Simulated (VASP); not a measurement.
# Ca2SnS4 at 2 levels of theory: results, times and hardware

The system is a crystal of composition Ca2SnS4. A run at the r²SCAN level (14 atoms, 5×5×5 k mesh) needed 16 min in VASP, with 1 MPI rank on an Intel Xeon Platinum 8559C (Emerald Rapids).

Cell: 14 atoms, space group Fd-3m, edges of 7.987 Å, angles of 60°, 25.73 Å³ per atom. Single points with forces, stress and field gradients, computed with VASP 6.6.1. Settings: a 5×5×5 k mesh; no spin polarisation.

| Method | Basis | Gap (eV) | Pressure (GPa) | Largest force (eV/Å) | Wall time | Hardware |
| --- | --- | --- | --- | --- | --- | --- |
| PBE | PAW (Ca_sv, S, Sn_d), 400 eV | 0.39 | 0.0 | 0.011 | 6.5 min | 1 MPI rank, Intel Xeon Platinum 8375C (Ice Lake) |
| r²SCAN | PAW (Ca_sv, S, Sn_d), 520 eV | 0.76 | −1.2 | 0.231 | 16 min | 1 MPI rank, Intel Xeon Platinum 8559C (Emerald Rapids) |

No cost ratio is given, since the runs differ in hardware and settings. The time of r²SCAN includes a first step with PBE, which took 3.0 min.

Each step of the r²SCAN run was launched with `mpirun -np 1 vasp_std > vasp.out`.

Times are wall-clock times, each measured once on a shared host, where other jobs can slow it. Gaps are read on the k mesh, which can miss the band edges. Results belong to these settings; their convergence is not shown here.
